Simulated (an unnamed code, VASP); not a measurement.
# What PBE and G₀W₀@PBE cost for PbSe

The system is a periodic cell of composition PbSe. A run at the G₀W₀@PBE level (4 atoms, 4×4×2 k mesh) took 4.4 min in the unnamed code, on one NVIDIA H100 GPU and 2 threads of an AMD EPYC 7R13 (Zen 3).

Cell: 4 atoms, edges of 4.415, 4.415 and 12.399 Å, angles of 100.2°, 100.2° and 90.1°, 58.48 Å³ per atom. Single points, run with the unnamed code. Settings: no spin polarisation.

| Method | Basis | k mesh | Gap (eV) | Largest force (eV/Å) | Wall time | Hardware | Notes |
| --- | --- | --- | --- | --- | --- | --- | --- |
| PBE | PAW, 420 eV | 6×6×2 | 1.56 | 0.250 | 17 s | 2 threads, AMD EPYC 7R13 (Zen 3) | also forces, stress and bands on a path |
| r²SCAN | PAW, 500 eV | 6×6×2 | 1.87 | 0.394 | 25 s | 2 threads, AMD EPYC 7R13 (Zen 3) | also forces, stress, bands on a path and fields on a grid |
| HSE06 | PAW, 420 eV | 4×4×2 | 2.07 | 0.447 | 2.0 min | 1 × NVIDIA H100 + 2 threads, AMD EPYC 7R13 (Zen 3) | also forces, stress and bands on a path |
| PBE0 | PAW, 420 eV | 4×4×2 | 2.69 | 0.457 | 58 s | 1 × NVIDIA H100 + 2 threads, AMD EPYC 7R13 (Zen 3) | also forces, stress, bands on a path and fields on a grid |
| G₀W₀@HSE06 | PAW, 420 eV | 4×4×2 | 2.45 | – | 3.1 min | 1 × NVIDIA H100 + 2 threads, AMD EPYC 7R13 (Zen 3) | 698 empty bands; screening to 120 eV; contour deformation |
| G₀W₀@PBE | PAW, 420 eV | 4×4×2 | 2.20 | – | 4.4 min | 1 × NVIDIA H100 + 2 threads, AMD EPYC 7R13 (Zen 3) | 1733 empty bands; screening to 220 eV; contour deformation |
| G₀W₀@PBEsol | PAW, 420 eV | 4×4×2 | 2.18 | – | 4.2 min | 1 × NVIDIA H100 + 2 threads, AMD EPYC 7R13 (Zen 3) | 1733 empty bands; screening to 220 eV; contour deformation |

No ratio to PBE is drawn for the higher levels, since the runs differ in hardware or settings. The 2.45 eV of G₀W₀@HSE06 is a quasiparticle gap; its starting point has 2.07 eV.

Another cell: 4 atoms, edges of 4.343, 4.343 and 7.525 Å, angles of 125.3°, 90° and 90°, 28.96 Å³ per atom. Single points, run with VASP 6.6.1. Settings: no spin polarisation.

| Method | Basis | k mesh | Gap (eV) | Pressure (GPa) | Largest force (eV/Å) | Notes |
| --- | --- | --- | --- | --- | --- | --- |
| PBE | PAW (Pb_d, Se), 520 eV | 4×6×4 | 0.32 | 1.9 | 0.002 | also forces and stress |
| r²SCAN | PAW (Pb_d, Se), 550 eV | 4×4×2 | 0.61 | 1.2 | 0.005 | also forces and stress |
| PBE0 | PAW (Pb_d, Se), 520 eV | 4×4×2 | 1.40 | 0.8 | 0.005 | also forces, stress and fields on a grid |
| G₀W₀@r²SCAN | PAW (Pb_d_GW, Se_GW), 500 eV | 4×4×2 | 0.65 | – | – | 210 bands; screening to 80 eV; PRECFOCK = Fast |

The 0.65 eV of G₀W₀@r²SCAN is a quasiparticle gap; its starting point has 0.60 eV.

Starting cell: 4 atoms, edges of 4.415, 4.415 and 12.399 Å, angles of 100.2°, 100.2° and 90.1°, 58.48 Å³ per atom. Relaxations at fixed volume, run with the unnamed code. Settings: an 8×8×8 k mesh; no spin polarisation.

| Method | Basis | Gap (eV) | Wall time | Hardware |
| --- | --- | --- | --- | --- |
| PBE | PAW, 420 eV | 1.53 | 79 s | 8 threads, Intel Xeon Platinum 8488C (Sapphire Rapids) |
| r²SCAN | PAW, 500 eV | 1.92 | 9.8 min | 4 threads, Arm Neoverse V1 |

No ratio is drawn from the two times, since the runs differ in hardware and settings.

The r²SCAN (unnamed code, relaxation) run was launched with `dft run input.yaml --threads 4 --pin off --max-ram 9216MiB --backend cpu --events-out ev --progress --plain --runs-dir out`.

Each time is the wall time of a single run on a host shared with other jobs, which makes it rough. Other jobs may have used the GPU too. The times of the unnamed code are those of a development build of December 2026. Gaps are read on the k mesh, which can miss the band edges. Results belong to these settings; their convergence is not shown here.
